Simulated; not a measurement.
# What PBE and r²SCAN cost for CdSeO3

The system is a crystal of composition CdSeO3. A run at the r²SCAN level (5 atoms, 6×6×6 k mesh) finished in 45 s, on 1 thread of an AMD EPYC (Zen 3), building on an earlier run. Every run below took under five minutes.

Cell: 5 atoms, space group R3m, edges of 4.624 Å, angles of 81.6°, 19.19 Å³ per atom. Single points, run with an electronic-structure code. Settings: a 6×6×6 k mesh; no spin polarisation. Each one ran with 1 thread of an AMD EPYC (Zen 3).

| Method | Basis | Gap (eV) | Pressure (GPa) | Largest force (eV/Å) | Wall time | Notes |
| --- | --- | --- | --- | --- | --- | --- |
| PBE | PAW, 420 eV | 3.14 | 0.0 | 0.001 | 2.4 min | also forces, stress, bands on a path, DOS, Bader charges and populations |
| PBEsol | PAW, 420 eV | 3.04 | −3.0 | 0.456 | 2.3 min | also forces, stress, bands on a path, DOS, Bader charges and populations |
| r²SCAN | PAW, 500 eV | 3.81 | – | – | 45 s | started from an earlier run; also analysis of states |

No ratio to PBE is drawn for r²SCAN, since the runs differ in settings.

The r²SCAN run was launched with `dft run input.yaml --threads 1 --pin off --max-ram 2560MiB --backend cpu --events-out ev --progress --plain --runs-dir out`.

Each time is the wall time of a single run on a shared host, where other jobs can slow it. The times of the program are those of a development build of December 2026. Gaps are read on the k mesh, which can miss the band edges. The results hold for the settings shown, and need not be converged.
